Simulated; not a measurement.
# Timings for Sc2FeS4: PBE and r²SCAN

The system is a crystal of composition Sc2FeS4. A run at the r²SCAN level (14 atoms, 5×5×5 k mesh) took 15 s, on 4 threads of an Arm Neoverse V1.

Cell: 14 atoms, space group Fd-3m, edges of 7.442 Å, angles of 60°, 20.82 Å³ per atom. Single points with forces and stress, computed with an electronic-structure code. Settings: a 5×5×5 k mesh; no spin polarisation. Hardware for each run: 4 threads of an Arm Neoverse V1.

| Method | Basis | Gap (eV) | Pressure (GPa) | Largest force (eV/Å) | Wall time |
| --- | --- | --- | --- | --- | --- |
| PBE | PAW (an earlier set), 420 eV | none | −1.8 | 1.617 | 5.6 s |
| r²SCAN | PAW (an earlier set), 500 eV | none | −2.3 | 1.648 | 15 s |

No ratio is drawn from the two times, since the runs differ in settings. The forces show that the atoms are well away from equilibrium.

The r²SCAN run was launched with `dft run input.yaml --threads 4 --pin off --max-ram 10240MiB --backend cpu --events-out ev --progress --plain --runs-dir out`.

Each time is the wall time of a single run on a shared host, where other jobs can slow it. The program was a development build of December 2026, and later builds may differ in speed. Results belong to these settings; their convergence is not shown here.
